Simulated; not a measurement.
# The cost of calculations on CuSi15C15

The system is a supercell of composition CuSi15C15 with a charge of −2 per cell. A run at the HSE06 level (31 atoms, 1×1×1 shifted k mesh) took 37 s, on 8 threads of an Arm Neoverse V2, building on an earlier run. Every run below took under a minute.

Cell: 31 atoms, edges of 6.188, 6.188 and 10.129 Å, angles of 90°, 90° and 120°, 10.83 Å³ per atom. Single points with forces, run with an electronic-structure code. Settings: a 1×1×1 shifted k mesh; spin-polarised; total moment held. Each run used 8 threads of an Arm Neoverse V2.
- PBE (plane waves to 550 eV with PAW (an earlier set)): 6.1 s; gap 0.58 eV, largest force 0.036 eV/Å, net moment 1.00 μB
- r²SCAN (plane waves to 500 eV with PAW (an earlier set)): 8.6 s; gap 1.00 eV, largest force 0.182 eV/Å, net moment 1.00 μB
- HSE06 (plane waves to 420 eV with PAW (an earlier set); started from an earlier run; also populations, field gradients and analysis of states): 37 s; largest force 0.397 eV/Å

No ratio to PBE is drawn for r²SCAN or HSE06, since the runs differ in settings. At one k point in this cell, the results of HSE06 may be off.

The HSE06 run was launched with `dft run input.yaml --threads 8 --pin off --max-ram 18841MiB --backend cpu --events-out ev --progress --plain --runs-dir out`.

Each time is the wall time of a single run on a shared host, where other jobs can slow it. The times of the program are those of a development build of December 2026. With spin, its times can include a search for a lower state. Gaps lie between the cell's highest filled and lowest empty level on the k mesh. The 1×1×1 mesh is coarse, and a denser one would cost more. The results hold for the settings shown, and need not be converged.
